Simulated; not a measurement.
# How long does r²SCAN take for Si7C?

The system is a periodic cell of composition Si7C. A run at the r²SCAN level (64 atoms, 1×1×1 shifted k mesh) finished in 2.8 s, on one NVIDIA GB200 GPU and 8 threads of an Arm Neoverse V2. Every run below took under ten seconds.

Cell: 64 atoms, space group P1, edges of 10.318 Å, angles of 90°, 17.16 Å³ per atom. Single point with forces, populations and analysis of states, run with an electronic-structure code. Settings: plane waves to 500 eV with PAW; a 1×1×1 shifted k mesh; no spin polarisation; symmetry off. r²SCAN took 2.8 s on one NVIDIA GB200 GPU and 8 threads of an Arm Neoverse V2. Result: gap 0.58 eV, largest force 0.401 eV/Å.

Starting cell: 64 atoms, space group P1, edges of 10.415 Å, angles of 90°, 17.65 Å³ per atom. Relaxation of the atoms and part of the cell, run with an electronic-structure code. Further output: populations. Settings: plane waves to 420 eV with PAW; a 1×1×1 shifted k mesh; no spin polarisation; symmetry off. PBEsol took 4.8 s on one NVIDIA GB200 GPU and 8 threads of an Arm Neoverse V2. Result: relaxed volume 17.16 Å³/atom, gap 0.32 eV.

The r²SCAN run was launched with `dft run in.yaml --threads 8 --pin off --max-ram 118750MiB --runs-dir r --events-out ev --progress --plain --backend cuda --devices 0, --max-vram 170GiB`.

Times are wall-clock times, each measured once on a host shared with other jobs, which makes it rough. Other jobs may have used the GPU too. The program was a development build of December 2026, and later builds may differ in speed. Gaps are read on the k mesh, which can miss the band edges. The results hold for the settings shown, and need not be converged.
